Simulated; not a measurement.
# C2H5GeLi at 3 levels of theory: results, times and hardware

C2H5GeLi has 9 atoms, and is taken here as neutral and with spin multiplicity 1. A geometry optimisation at the B3LYP-D4/def2-SVP level (94 basis functions) took 98 s, on 1 thread of an Arm Neoverse N1.

Neighbour distances at the start include: Ge–C 2.02 Å, Li–Ge 2.41 Å, C–C 1.37 Å, Li–C 2.21 to 2.22 Å. Geometry optimisations, computed with an electronic-structure code. Settings: def2-SVP (94 functions).

| Method | Energy (hartree) | Dipole (D) | Wall time | Hardware |
| --- | --- | --- | --- | --- |
| LDA | −2159.33126 | 5.11 | 44 s | 1 thread, Arm Neoverse N1 |
| PBE-D4 | −2162.93952 | 5.35 | 18 s | 1 thread, Arm Neoverse V1 |
| B3LYP-D4 | −2163.45256 | 5.59 | 98 s | 1 thread, Arm Neoverse N1 |

No ratio to PBE-D4 is drawn for B3LYP-D4, since the runs differ in hardware.

The B3LYP-D4 run was launched with `dft run input.yaml --threads 1 --pin off --max-ram 2560MiB --backend cpu --events-out ev --progress --plain --runs-dir out`.

Each time is the wall time of a single run on a shared host, where other jobs can slow it. The times of the program are those of a development build of December 2026. Unless noted, its times include a search for a lower state from other starts. The results hold for the settings shown, and need not be converged.
